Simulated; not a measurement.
# How long does r²SCAN take for InAl5As6?

The system is a crystal of composition InAl5As6. A run at the r²SCAN level (12 atoms, 6×6×4 k mesh) finished in 3.0 min, on 4 threads of an Arm Neoverse V2. Every run below took under five minutes.

Cell: 12 atoms, space group P31m, edges of 7.087, 7.087 and 6.725 Å, angles of 90°, 90° and 120°, 24.37 Å³ per atom. Single points with forces and stress, computed with an electronic-structure code. Settings: no spin polarisation. Hardware for each run: 4 threads of an Arm Neoverse V2.

| Method | Basis | k mesh | Gap (eV) | Pressure (GPa) | Largest force (eV/Å) | Wall time | Notes |
| --- | --- | --- | --- | --- | --- | --- | --- |
| PBE | PAW, 420 eV | 3×3×4 | 1.35 | 0.0 | 0.004 | 4.3 s |  |
| r²SCAN | PAW, 500 eV | 6×6×4 | 1.88 | −1.9 | 0.057 | 3.0 min | also bands on a path, DOS, populations and fields on a grid |

No ratio is drawn from the two times, since the runs differ in settings.

The r²SCAN run was launched with `dft run input.yaml --threads 4 --pin off --max-ram 8192MiB --backend cpu --events-out ev --progress --plain --runs-dir out`.

Each time is the wall time of a single run on a shared host, where other jobs can slow it. The program was a development build of December 2026, and later builds may differ in speed. Gaps are read on the k mesh, which can miss the band edges. Results belong to these settings; their convergence is not shown here.
